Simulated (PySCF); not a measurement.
# What TPSSh and B3LYP cost for SmH2O

SmH2O has 4 atoms, and is taken here with a charge of +3 and with spin multiplicity 1. A run at the B3LYP level (57 basis functions) took 2.3 s in PySCF, on 2 threads of an Intel Xeon Platinum 8259CL (Cascade Lake), building on an earlier run. Every run below took under ten seconds.

Neighbour distances: Sm–O 2.23 Å, O–H 1.00 Å. Single points with forces, run with PySCF 2.14.0. Settings: Sm lcecp-1-SVP with ECP51, O def2-SVP, H def2-SVP (57 functions); density fitting; 5 f electrons in the core, outside the multiplicity; started from an earlier run. Hardware for each run: 2 threads of an Intel Xeon Platinum 8259CL (Cascade Lake).

| Method | Energy (hartree) | HOMO–LUMO gap (eV) | Wall time |
| --- | --- | --- | --- |
| B3LYP | −109.77158 | 6.74 | 2.3 s |
| TPSSh | −109.76438 | 6.04 | 3.1 s |

No ratio is drawn from the two times, because of a start from an earlier run.

The B3LYP run was launched with `OMP_NUM_THREADS=2 python run.py`.

Times are wall-clock times, each measured once on a host shared with other jobs, which makes it rough. The results hold for the settings shown, and need not be converged.
